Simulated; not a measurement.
# SiH3SOF at 2 levels of theory: results, times and hardware

SiH3SOF (SMILES O[SiH](F)S) has 7 atoms, and is taken here as neutral and with spin multiplicity 3, which need not be its ground state. A run at the LC-ωPBE/def2-TZVPD level (196 basis functions) needed 17 s, on 2 threads of an Arm Neoverse V2. Every run below took under a minute.

Neighbour distances include: Si–S 2.12 Å, Si–F 1.59 Å, Si–O 1.62 Å, S–H 1.34 Å. Single points, computed with an electronic-structure code. Settings: unrestricted. Hardware for each run: 2 threads of an Arm Neoverse V2.

| Method | Basis | Energy (hartree) | Correlation energy (hartree) | Wall time | Notes |
| --- | --- | --- | --- | --- | --- |
| LC-ωPBE | def2-TZVPD (196 functions) | −864.29683 | – | 17 s |  |
| CCSD | 6-31G* (70 functions) | −862.96127 | −0.56293 | 4.8 s | 12 frozen orbitals; no search from other starts |

No ratio is drawn from the two times, since the runs differ in settings.

The LC-ωPBE/def2-TZVPD run was launched with `dft run in.yaml --threads 2 --pin off --events-out ev --progress --plain --max-ram 4352MiB`.

Each time is the wall time of a single run on a shared host, where other jobs can slow it. The times of the program are those of a development build of December 2026. Unless noted, its times include a search for a lower state from other starts. Results belong to these settings; their convergence is not shown here.
